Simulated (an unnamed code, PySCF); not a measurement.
# The cost of calculations on C3H6O

C3H6O (SMILES C=COC) has 10 atoms, and is taken here as neutral and with spin multiplicity 1. A run at the PBE0/def2-TZVP level (160 basis functions) took 92 s in PySCF, on 1 thread of an Intel Xeon at 2.7 GHz.

Neighbour distances: C–O 1.34 to 1.41 Å, C–C 1.33 Å, C–H 1.08 to 1.10 Å. Single points, computed with PySCF 2.14.0. Each run used 1 thread of an Intel Xeon at 2.7 GHz.
- PBE (6-31+G*, 84 functions; also forces): 33 s; energy −192.87135 hartree, HOMO–LUMO gap 5.36 eV, dipole 1.00 D
- HF (def2-TZVP, 160 functions; also forces): 50 s; energy −191.99639 hartree, HOMO–LUMO gap 13.53 eV, dipole 0.95 D
- B3LYP (6-31G*, 72 functions; Cartesian functions; also forces): 25 s; energy −193.11367 hartree, HOMO–LUMO gap 7.41 eV, dipole 0.92 D
- PBE0 (def2-TZVP, 160 functions; also forces): 92 s; energy −192.96136 hartree, HOMO–LUMO gap 7.64 eV, dipole 0.91 D
- CCSD(T) (3-21G, 48 functions; 4 frozen orbitals): 3.9 s; energy −191.28607 hartree, correlation energy −0.43342 hartree

At the same numerical settings on the same kind of machine, PBE0/def2-TZVP took about 1.8 times as long as HF/def2-TZVP. No ratio to HF/def2-TZVP is drawn for B3LYP/6-31G* or CCSD(T)/3-21G, since the runs differ in settings.

Another geometry was used too. Neighbour distances: C–O 1.35 to 1.41 Å, C–C 1.32 Å, C–H 1.07 to 1.09 Å. Single point, run with the unnamed code. Settings: def2-SVP (86 functions); no search from other starts. r²SCAN-D4 result: energy −192.85369 hartree.

The PBE0/def2-TZVP run was launched with `OMP_NUM_THREADS=1 python run.py`.

Each time is the wall time of a single run on a host shared with other jobs, which makes it rough. The unnamed code was a development build of December 2026. The results hold for the settings shown, and need not be converged.
